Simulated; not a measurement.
# What HF and r²SCAN cost for InGeAsH6

InGeAsH6 (SMILES [GeH][InH2-][AsH3+]) has 9 atoms, and is taken here as neutral and with spin multiplicity 1. A run at the r²SCAN-D4/def2-SVP level (120 basis functions) needed 1.2 s, on 2 threads of an Intel Xeon 6975P-C (Granite Rapids).

Neighbour distances include: In–As 3.09 Å, In–Ge 2.69 Å, In–H 1.79 Å, As–H 1.49 to 1.51 Å. Single points, run with an electronic-structure code. Each one ran with 2 threads of an Intel Xeon 6975P-C (Granite Rapids).
- r²SCAN-D4 (def2-SVP, 120 functions; no search from other starts; core potential): 1.2 s; energy −4506.05144 hartree, HOMO–LUMO gap 1.63 eV
- HF (STO-3G, 69 functions): 0.60 s; energy −9947.31081 hartree

No ratio is drawn from the two times, since the runs differ in settings.

The r²SCAN-D4/def2-SVP run was launched with `dft run input.yaml --threads 2 --pin off --max-ram 4350MiB --events-out events.jsonl --progress --plain --runs-dir runs`.

Times are wall-clock times, each measured once on a host shared with other jobs, which makes it rough. The program was a development build of December 2026, and later builds may differ in speed. Unless noted, its times include a search for a lower state from other starts. The results hold for the settings shown, and need not be converged.
